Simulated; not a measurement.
How long does r²SCAN take for GeCl5?

The system is a crystal of composition GeCl5. A run at the r²SCAN level (12 atoms, 6×6×2 k mesh) finished in 55 s, on 1 thread of an Arm Neoverse V2. Every run below took under a minute.

Cell: 12 atoms, space group P-3m1, edges of 7.936, 7.936 and 10.649 Å, angles of 90°, 90° and 120°, 48.41 Å³ per atom. Single points with forces and stress, computed with an electronic-structure code. Settings: no spin polarisation. Hardware for each run: 1 thread of an Arm Neoverse V2.

Method  Basis        k mesh  Gap (eV)  Pressure (GPa)  Largest force (eV/Å)  Wall time
PBE     PAW, 420 eV  3×3×2   2.87      0.0             0.002                 9.6 s
r²SCAN  PAW, 500 eV  6×6×2   3.27      −0.8            0.399                 55 s

No cost ratio is given, since the runs differ in settings.

The r²SCAN run was launched with:
    dft run input.yaml --threads 1 --pin off --max-ram 2560MiB --backend cpu --events-out ev --progress --plain --runs-dir out

Times are wall-clock times, each measured once on a host shared with other jobs, which makes it rough. The program was a development build of December 2026, and later builds may differ in speed. Gaps are read on the k mesh, which can miss the band edges. The results hold for the settings shown, and need not be converged.
